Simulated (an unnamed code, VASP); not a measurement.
Na2HgI4: PBEsol and r²SCAN

The system is a crystal of composition Na2HgI4. A relaxation of cell and atoms at the r²SCAN+rVV10 level (7 atoms, 6×6×6 k mesh) took 3.2 min in the unnamed code, on 4 threads of an Arm Neoverse V1.

Starting cell: 7 atoms, space group I-4, edges of 7.974 Å, angles of 129.7°, 129.7° and 73.8°, 41.78 Å³ per atom. Relaxation of cell and atoms, run with the unnamed code. Further output: fields on a grid. Settings: plane waves to 500 eV with PAW; a 6×6×6 k mesh; no spin polarisation. r²SCAN+rVV10 took 3.2 min on 4 threads of an Arm Neoverse V1. Result: relaxed volume 41.58 Å³/atom, gap 2.62 eV.

The cell is the same as at the start above. Single point with forces, stress and fields on a grid, run with VASP 6.6.1. Settings: plane waves to 500 eV with PAW (Hg, I, Na_pv); a 4×4×4 k mesh; no spin polarisation. PBEsol result: gap 2.24 eV, pressure 0.0 GPa, largest force 0.021 eV/Å.

The r²SCAN+rVV10 run was launched with:
    dft run input.yaml --threads 4 --pin off --max-ram 4608MiB --backend cpu --events-out ev --progress --plain --runs-dir out

Times are wall-clock times, each measured once on a shared host, where other jobs can slow it. The unnamed code was a development build of December 2026, and later builds may differ in speed. Gaps are read on the k mesh, which can miss the band edges. Results belong to these settings; their convergence is not shown here.
